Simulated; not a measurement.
C4H5BrN2 at 3 levels of theory: results, times and hardware

C4H5BrN2 (SMILES Nn1cccc1Br) has 12 atoms, and is taken here as neutral and with spin multiplicity 1. A run at the CCSD(T)/def2-SVP level (141 basis functions) took 66 s, on 2 threads of an Arm Neoverse V2. Every run below took under five minutes.

Neighbour distances include: C–Br 1.88 Å, N–N 1.39 Å, C–N 1.38 Å, C–C 1.38 to 1.43 Å. Single points, run with an electronic-structure code. Each one ran with 2 threads of an Arm Neoverse V2.

Method   Basis                       Energy (hartree)  Correlation energy (hartree)  Wall time  Notes
MP2      def2-TZVPP (304 functions)  −2837.06142       −1.32980                      16 s       15 frozen orbitals
CCSD(T)  def2-SVP (141 functions)    −2836.28642       −1.16402                      66 s       15 frozen orbitals

No ratio is drawn from the two times, since the runs differ in settings.

Another geometry was used too. Neighbour distances include: C–Br 1.88 Å, N–N 1.39 Å, C–N 1.36 to 1.37 Å, C–C 1.37 to 1.41 Å. Single point, run with an electronic-structure code. Settings: def2-SVP (141 functions); no search from other starts. r²SCAN-D4 took 3.9 s on 2 threads of an Arm Neoverse V2. Result: energy −2838.38229 hartree, HOMO–LUMO gap 4.81 eV.

The CCSD(T)/def2-SVP run was launched with:
    dft run input.yaml --threads 2 --pin off --max-ram 5220MiB --events-out events.jsonl --progress --plain --runs-dir runs

Each time is the wall time of a single run on a host shared with other jobs, which makes it rough. The program was a development build of December 2026, and later builds may differ in speed. Unless noted, its times include a search for a lower state from other starts. Results belong to these settings; their convergence is not shown here.
